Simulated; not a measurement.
# C2H8BSi at 2 levels of theory: results, times and hardware

C2H8BSi (SMILES BC[SiH+]C) has 12 atoms, and is taken here with a charge of +1 and with spin multiplicity 1. A run at the r²SCAN-D4/def2-SVP level (100 basis functions) took 1.6 s, on 2 threads of an Arm Neoverse V2. Every run below took under ten seconds.

Neighbour distances include: Si–C 1.87 to 1.88 Å, B–C 1.59 Å, Si–H 1.46 Å, C–H 1.09 to 1.10 Å. Single points, computed with an electronic-structure code. Hardware for each run: 2 threads of an Arm Neoverse V2.
- r²SCAN-D4 (def2-SVP, 100 functions; no search from other starts): 1.6 s; energy −394.78428 hartree
- HF (STO-3G, 32 functions): 0.12 s; energy −389.25652 hartree

No ratio is drawn from the two times, since the runs differ in settings.

The r²SCAN-D4/def2-SVP run was launched with `dft run input.yaml --threads 2 --pin off --max-ram 4350MiB --events-out events.jsonl --progress --plain --runs-dir runs`.

Times are wall-clock times, each measured once on a host shared with other jobs, which makes it rough. The times of the program are those of a development build of December 2026. Unless noted, its times include a search for a lower state from other starts. The results hold for the settings shown, and need not be converged.
